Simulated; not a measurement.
# Timings for ZnP2O: HF and r²SCAN

ZnP2O (SMILES [O+]1=[P][Zn][P-]1) has 4 atoms, and is taken here as neutral and with spin multiplicity 1. A run at the r²SCAN-D4/def2-SVP level (81 basis functions) took 3.9 s, on 1 thread of an Intel Xeon at 2.5 GHz (Skylake/Cascade Lake).

Neighbour distances: Zn–P 2.58 Å, P–O 1.57 Å. Single points, computed with an electronic-structure code. Each one ran with 1 thread of an Intel Xeon at 2.5 GHz (Skylake/Cascade Lake).

| Method | Basis | Energy (hartree) | Wall time | Notes |
| --- | --- | --- | --- | --- |
| r²SCAN-D4 | def2-SVP (81 functions) | −2536.61439 | 3.9 s | no search from other starts |
| HF | STO-3G (41 functions) | −2504.79700 | 14 s |  |

No ratio is drawn from the two times, since the runs differ in settings.

The r²SCAN-D4/def2-SVP run was launched with `dft run input.yaml --threads 1 --pin off --max-ram 2610MiB --events-out events.jsonl --progress --plain --runs-dir runs`.

Each time is the wall time of a single run on a host shared with other jobs, which makes it rough. The program was a development build of December 2026, and later builds may differ in speed. Unless noted, its times include a search for a lower state from other starts. Results belong to these settings; their convergence is not shown here.
